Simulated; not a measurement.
# In32GeP31 at 2 levels of theory: results, times and hardware

The system is a supercell of composition In32GeP31 with a charge of +1 per cell. A run at the HSE06 level (64 atoms, 1×1×1 shifted k mesh) finished in 72 s, on one NVIDIA GB300 GPU and 8 threads of an Arm Neoverse V2. Every run below took under five minutes.

Cell: 64 atoms, edges of 11.756 Å, angles of 90°, 25.39 Å³ per atom. Single point with forces, populations and analysis of states, computed with an electronic-structure code. Settings: plane waves to 420 eV with PAW; a 1×1×1 shifted k mesh; no spin polarisation; symmetry off. HSE06 took 72 s on one NVIDIA GB300 GPU and 8 threads of an Arm Neoverse V2. Result: largest force 0.298 eV/Å.

At one k point in this cell, the results of HSE06 may be off.

Starting cell: 64 atoms, edges of 11.756 Å, angles of 90°, 25.39 Å³ per atom. Its atoms' positions may differ from those above. Relaxation of the atoms, run with an electronic-structure code. Further output: populations. Settings: plane waves to 420 eV with PAW; a 1×1×1 shifted k mesh; no spin polarisation; symmetry off. PBEsol took 10 s on one NVIDIA GB300 GPU and 8 threads of an Arm Neoverse V2. Result: no gap.

The HSE06 run was launched with `dft run in.yaml --threads 8 --pin off --max-ram 118750MiB --runs-dir r --events-out ev --progress --plain --backend cuda --devices 0,`.

Times are wall-clock times, each measured once on a host shared with other jobs, which makes it rough. Other jobs may have used the GPU too. The program was a development build of December 2026, and later builds may differ in speed. The 1×1×1 mesh is coarse, and a denser one would cost more. Results belong to these settings; their convergence is not shown here.
